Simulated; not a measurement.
# What PBEsol and HSE06 cost for NiSn23O48

The system is a supercell of composition NiSn23O48 with a charge of −2 per cell. A run at the HSE06 level (72 atoms, 1×1×1 shifted k mesh) needed 30 s, on one NVIDIA GB200 GPU and 8 threads of an Arm Neoverse V2. Every run below took under a minute.

Cell: 72 atoms, edges of 9.538, 9.538 and 9.636 Å, angles of 90°, 12.18 Å³ per atom. Single point with forces, populations and analysis of states, run with an electronic-structure code. Settings: plane waves to 420 eV with PAW; a 1×1×1 shifted k mesh; no spin polarisation; symmetry off. HSE06 took 30 s on one NVIDIA GB200 GPU and 8 threads of an Arm Neoverse V2. Result: gap 1.42 eV, largest force 1.328 eV/Å.

The forces show that the atoms are well away from equilibrium.

Starting cell: 72 atoms, edges of 9.538, 9.538 and 9.636 Å, angles of 90°, 12.18 Å³ per atom. Its atoms' positions may differ from those above. Relaxation of the atoms, run with an electronic-structure code. Further output: populations. Settings: plane waves to 420 eV with PAW; a 1×1×1 shifted k mesh; no spin polarisation; symmetry off. PBEsol took 5.9 s on one NVIDIA GB200 GPU and 8 threads of an Arm Neoverse V2. Result: gap 0.01 eV.

The HSE06 run was launched with `dft run in.yaml --threads 8 --pin off --max-ram 118750MiB --runs-dir r --events-out ev --progress --plain --backend cuda --devices 0, --max-vram 170GiB`.

Times are wall-clock times, each measured once on a host shared with other jobs, which makes it rough. Other jobs may have used the GPU too. The times of the program are those of a development build of December 2026. Gaps lie between the cell's highest filled and lowest empty level on the k mesh. The results hold for the settings shown, and need not be converged.
